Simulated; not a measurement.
# CH3FGa2Si: results and run times by method

CH3FGa2Si has 8 atoms, and is taken here as neutral and with spin multiplicity 1. A run at the CCSD(T)/def2-SVP level (125 basis functions) finished in 27 s, on 2 threads of an Intel Xeon Platinum 8488C (Sapphire Rapids).

Neighbour distances include: Ga–Si 2.78 Å, Ga–F 2.01 to 2.04 Å, Ga–C 2.34 Å, Si–C 1.79 Å. Single points, computed with an electronic-structure code. Hardware for each run: 2 threads of an Intel Xeon Platinum 8488C (Sapphire Rapids).
- PBE0 (def2-TZVPD, 255 functions; also forces): 17 s; energy −4278.27297 hartree, HOMO–LUMO gap 3.39 eV, dipole 0.26 D
- MP2 (def2-TZVPP, 242 functions; 25 frozen orbitals): 20 s; energy −4275.51334 hartree, correlation energy −0.95524 hartree
- CCSD(T) (def2-SVP, 125 functions; 25 frozen orbitals): 27 s; energy −4274.65625 hartree, correlation energy −0.86539 hartree

No ratio to PBE0/def2-TZVPD is drawn for MP2/def2-TZVPP or CCSD(T)/def2-SVP, since the runs differ in settings.

The CCSD(T)/def2-SVP run was launched with `dft run input.yaml --threads 2 --pin off --max-ram 4350MiB --events-out events.jsonl --progress --plain --runs-dir runs`.

Times are wall-clock times, each measured once on a shared host, where other jobs can slow it. The times of the program are those of a development build of December 2026. Unless noted, its times include a search for a lower state from other starts. Results belong to these settings; their convergence is not shown here.
